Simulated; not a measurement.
W23SbHS48: results and run times by method

The system is a supercell of composition W23SbHS48. A run at the HSE06 level (73 atoms, 1×1×1 shifted k mesh) took 25 s, on one NVIDIA H100 GPU and 4 threads of an AMD EPYC 7R13 (Zen 3), building on an earlier run.

Cell: 73 atoms, edges of 10.833, 10.833 and 12.165 Å, angles of 90°, 90° and 120°, 16.93 Å³ per atom. Single points with forces, run with an electronic-structure code. Settings: no spin polarisation. Each run used one NVIDIA H100 GPU and 4 threads of an AMD EPYC 7R13 (Zen 3).

Method  Basis                         k mesh         Gap (eV)  Largest force (eV/Å)  Wall time  Notes
PBE     PAW (an earlier set), 420 eV  2×2×2 shifted  0.46      0.169                 9.6 s      started from an earlier run; also populations and analysis of states
r²SCAN  PAW (an earlier set), 500 eV  2×2×2 shifted  0.54      0.348                 7.6 s
HSE06   PAW (an earlier set), 420 eV  1×1×1 shifted  1.11      0.582                 25 s       started from an earlier run; also populations and analysis of states

No ratio to PBE is drawn for r²SCAN or HSE06, since the runs differ in settings. A busy host probably lengthened the runs of r²SCAN and HSE06.

Times are wall-clock times, each measured once on a host shared with other jobs, which makes it rough. Other jobs may have used the GPU too. The times of the program are those of a development build of December 2026. Gaps lie between the cell's highest filled and lowest empty level on the k mesh. Results belong to these settings; their convergence is not shown here.
